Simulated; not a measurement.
# The cost of calculations on VO3

VO3 has 4 atoms, and is taken here as neutral and with spin multiplicity 2. A run at the PBE0-D4/def2-TZVPD level (168 basis functions) took 20 s, on 4 threads of an Arm Neoverse N1, building on an earlier run. Every run below took under a minute.

Neighbour distances: V–O 1.65 Å. Single points, computed with an electronic-structure code. Settings: def2-TZVPD (168 functions); unrestricted; no search from other starts; started from an earlier run. Each run used 4 threads of an Arm Neoverse N1.
- PBE-D4: 4.3 s; energy −1169.38199 hartree
- r²SCAN-D4: 12 s; energy −1169.66765 hartree
- PBE0-D4: 20 s; energy −1169.30298 hartree

No ratio to PBE-D4 is drawn for r²SCAN-D4 or PBE0-D4, because of a start from an earlier run.

The PBE0-D4 run was launched with `dft run in.yaml --threads 4 --pin off --events-out ev --progress --plain --max-ram 3916MiB`.

Each time is the wall time of a single run on a shared host, where other jobs can slow it. The program was a development build of December 2026, and later builds may differ in speed. Results belong to these settings; their convergence is not shown here.
